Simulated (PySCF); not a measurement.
# Timings for KH4S2: CAM-B3LYP and PBE0

KH4S2 has 7 atoms, and is taken here with a charge of +1 and with spin multiplicity 1. An NMR calculation at the PBE0/pcSseg-2 level (192 basis functions) took 14 s in PySCF, on 1 thread of an Arm Neoverse V1. Every run below took under a minute.

Neighbour distances: K–S 3.25 to 3.26 Å, S–H 1.35 Å. TDDFT calculation with polarisability, run with PySCF 2.14.0 (with in-house routines). Settings: def2-SVPD (113 functions); density fitting. CAM-B3LYP (6 singlets and 2 triplets) took 6.2 s on 1 thread of an Arm Neoverse V1. Result: lowest singlet excitation 6.35 eV, HOMO–LUMO gap 9.02 eV.

The geometry is the same as above. NMR calculation with field gradients, computed with PySCF 2.14.0 (with in-house routines). Settings: pcSseg-2 (192 functions); density fitting. PBE0 took 14 s on 1 thread of an Arm Neoverse V1. Result: mean H shielding 29.29 ppm, HOMO–LUMO gap 7.12 eV.

Each time is the wall time of a single run on a host shared with other jobs, which makes it rough. Results belong to these settings; their convergence is not shown here.
